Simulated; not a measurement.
# AgB2GeH at 3 levels of theory: results, times and hardware

AgB2GeH has 5 atoms, and is taken here as neutral and with spin multiplicity 1. A run at the CCSD(T)/def2-TZVP level (156 basis functions) needed 4.7 min, on 2 threads of an AMD EPYC (Zen 3).

Neighbour distances include: Ag–Ge 2.49 Å, Ag–B 2.19 to 2.32 Å, B–Ge 1.91 Å, B–B 1.51 Å. Single points, run with an electronic-structure code. Hardware for each run: 2 threads of an AMD EPYC (Zen 3).

| Method | Basis | Energy (hartree) | Wall time | Notes |
| --- | --- | --- | --- | --- |
| r²SCAN-D4 | def2-SVP (96 functions) | −2273.88864 | 5.7 s | no search from other starts; core potential |
| HF | STO-3G (56 functions) | −7247.48068 | 9.3 s |  |

No ratio is drawn from the two times, since the runs differ in settings.

Another geometry was used too. Neighbour distances include: Ag–Ge 2.73 Å, Ag–B 2.29 to 2.33 Å, B–Ge 1.92 Å, B–B 1.54 Å. Single point, computed with an electronic-structure code. Settings: def2-TZVP (156 functions); core potential. CCSD(T) (11 frozen orbitals) took 4.7 min on 2 threads of an AMD EPYC (Zen 3). Result: energy −2272.28420 hartree, correlation energy −0.95349 hartree.

The CCSD(T)/def2-TZVP run was launched with `dft run input.yaml --threads 2 --pin off --max-ram 4350MiB --events-out events.jsonl --progress --plain --runs-dir runs`.

Times are wall-clock times, each measured once on a host shared with other jobs, which makes it rough. The times of the program are those of a development build of December 2026. Unless noted, its times include a search for a lower state from other starts. The results hold for the settings shown, and need not be converged.
